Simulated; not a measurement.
# The cost of calculations on CH5GeNZn

CH5GeNZn has 9 atoms, and is taken here as neutral and with spin multiplicity 1. A run at the CCSD(T)/def2-SVP level (116 basis functions) took 15 s, on 2 threads of an Intel Xeon 6975P-C (Granite Rapids).

Neighbour distances include: Ge–N 1.82 Å, Zn–N 1.84 Å, Zn–C 1.92 Å, Ge–H 1.61 Å. Single points, computed with an electronic-structure code. Each run used 2 threads of an Intel Xeon 6975P-C (Granite Rapids).
- PBE0 (def2-TZVPD, 224 functions; also forces): 6.6 s; energy −3951.67681 hartree, HOMO–LUMO gap 4.72 eV, dipole 2.02 D
- MP2 (def2-TZVPP, 244 functions; 16 frozen orbitals): 6.0 s; energy −3949.90444 hartree, correlation energy −1.47845 hartree
- CCSD(T) (def2-SVP, 116 functions; 16 frozen orbitals): 15 s; energy −3948.74868 hartree, correlation energy −0.94189 hartree

No ratio to PBE0/def2-TZVPD is drawn for MP2/def2-TZVPP or CCSD(T)/def2-SVP, since the runs differ in settings.

Another geometry was used too. Neighbour distances include: Ge–N 1.79 Å, Zn–N 1.88 Å, Zn–C 2.00 Å, Ge–H 1.66 Å. Single point, computed with an electronic-structure code. Settings: def2-SVP (116 functions); no search from other starts. r²SCAN-D4 took 1.4 s on 2 threads of an Intel Xeon 6975P-C (Granite Rapids). Result: energy −3951.59383 hartree, HOMO–LUMO gap 3.36 eV.

The CCSD(T)/def2-SVP run was launched with `dft run input.yaml --threads 2 --pin off --max-ram 4350MiB --events-out events.jsonl --progress --plain --runs-dir runs`.

Times are wall-clock times, each measured once on a shared host, where other jobs can slow it. The times of the program are those of a development build of December 2026. Unless noted, its times include a search for a lower state from other starts. Results belong to these settings; their convergence is not shown here.
